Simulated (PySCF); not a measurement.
# C6H12O: results and run times by method

C6H12O (SMILES CCC1(CO)CC1) has 19 atoms, and is taken here as neutral and with spin multiplicity 1. An NMR calculation at the PBE0/pcSseg-1 level (179 basis functions) took 31 s in PySCF, on 1 thread of an Arm Neoverse V1. Every run below took under a minute.

Neighbour distances: C–O 1.41 Å, C–C 1.50 to 1.53 Å, O–H 0.96 Å, C–H 1.08 to 1.10 Å. NMR calculations with field gradients, run with PySCF 2.14.0 (with in-house routines). Settings: density fitting. Each one ran with 1 thread of an Arm Neoverse V1.
- KT3 (MINI, 47 functions): 10 s; mean C shielding 196.6 ppm, mean H shielding 29.54 ppm, HOMO–LUMO gap 7.78 eV
- PBE0 (pcSseg-1, 179 functions): 31 s; mean C shielding 159.4 ppm, mean H shielding 30.51 ppm, HOMO–LUMO gap 9.04 eV

No cost ratio is given, since the runs differ in settings.

Times are wall-clock times, each measured once on a shared host, where other jobs can slow it. The results hold for the settings shown, and need not be converged.
